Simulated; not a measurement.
# Timings for ZnSiH3O: HF and r²SCAN

ZnSiH3O has 6 atoms, and is taken here with a charge of +1 and with spin multiplicity 1. A run at the r²SCAN-D4/def2-SVP level (78 basis functions) finished in 4.2 s, on 1 thread of an Arm Neoverse N1.

Neighbour distances: Si–O 1.54 Å, Zn–H 1.66 Å, Si–H 1.45 Å, O–H 1.16 Å. Single points, run with an electronic-structure code. Hardware for each run: 1 thread of an Arm Neoverse N1.

| Method | Basis | Energy (hartree) | HOMO–LUMO gap (eV) | Wall time | Notes |
| --- | --- | --- | --- | --- | --- |
| r²SCAN-D4 | def2-SVP (78 functions) | −2145.11438 | 2.84 | 4.2 s | no search from other starts |
| HF | STO-3G (35 functions) | −2118.17586 | – | 1.8 s |  |

No cost ratio is given, since the runs differ in settings.

The r²SCAN-D4/def2-SVP run was launched with `dft run input.yaml --threads 1 --pin off --max-ram 2610MiB --events-out events.jsonl --progress --plain --runs-dir runs`.

Times are wall-clock times, each measured once on a shared host, where other jobs can slow it. The times of the program are those of a development build of December 2026. Unless noted, its times include a search for a lower state from other starts. The results hold for the settings shown, and need not be converged.
